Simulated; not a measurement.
# CH3AlBr: results and run times by method

CH3AlBr (SMILES [CH2-][AlH][Br]) has 6 atoms, and is taken here with a charge of −1 and with spin multiplicity 3, which need not be its ground state. A run at the PBE0/def2-TZVPD level (164 basis functions) finished in 41 s, on 2 threads of an Arm Neoverse V1. Every run below took under a minute.

Neighbour distances: Al–Br 2.39 Å, Al–C 1.82 Å, Al–H 1.61 Å, C–H 1.10 Å. Single point, computed with an electronic-structure code. Settings: def2-TZVPD (164 functions); unrestricted. PBE0 took 41 s on 2 threads of an Arm Neoverse V1. Result: energy −2856.03415 hartree.

Another geometry was used too. Neighbour distances: Al–Br 2.42 Å, Al–C 1.89 Å, Al–H 1.62 Å, C–H 1.12 Å. Single point, run with an electronic-structure code. Settings: def2-SVPD (109 functions); unrestricted; no search from other starts. r²SCAN-D4 took 4.2 s on 2 threads of an Arm Neoverse V1. Result: energy −2855.99134 hartree.

The PBE0/def2-TZVPD run was launched with `dft run input.yaml --threads 2 --pin off --max-ram 4350MiB --events-out events.jsonl --progress --plain --runs-dir runs`.

Times are wall-clock times, each measured once on a host shared with other jobs, which makes it rough. The times of the program are those of a development build of December 2026. Unless noted, its times include a search for a lower state from other starts. Results belong to these settings; their convergence is not shown here.
